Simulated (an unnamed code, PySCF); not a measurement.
# C3H7F3O: PBE0 and r²SCAN

C3H7F3O (SMILES COC.FC(F)F) has 14 atoms, and is taken here as neutral and with spin multiplicity 1. A run at the r²SCAN/aug-pcseg-2 level (483 basis functions) finished in 14 s in the unnamed code, on 4 threads of an Intel Xeon Platinum 8259CL (Cascade Lake).

Neighbour distances: C–F 1.33 to 1.34 Å, C–O 1.40 Å, C–H 1.10 to 1.11 Å. No bond of normal length joins CHF3 and C2H6O, which come within 2.13 Å. NMR calculation with field gradients, run with PySCF 2.14.0 (with in-house routines). Settings: pcSseg-1 (154 functions); density fitting; PBE0. Result: mean C shielding 102.7 ppm, mean H shielding 27.52 ppm, HOMO–LUMO gap 9.13 eV.

Another geometry was used too. Neighbour distances: C–F 1.34 Å, C–O 1.40 Å, C–H 1.10 to 1.11 Å. No bond of normal length joins CHF3 and C2H6O, which come within 2.12 Å. Single point, computed with the unnamed code. Settings: aug-pcseg-2 (483 functions). r²SCAN took 14 s on 4 threads of an Intel Xeon Platinum 8259CL (Cascade Lake). Result: energy −493.24643 hartree, HOMO–LUMO gap 6.63 eV.

The r²SCAN/aug-pcseg-2 run was launched with `dft run input.yaml --threads 4 --pin off --max-ram 10800MiB --backend cpu --events-out ev --progress --plain --runs-dir out`.

Times are wall-clock times, each measured once on a host shared with other jobs, which makes it rough. The times of the unnamed code are those of a development build of December 2026. Unless noted, its times include a search for a lower state from other starts. Results belong to these settings; their convergence is not shown here.
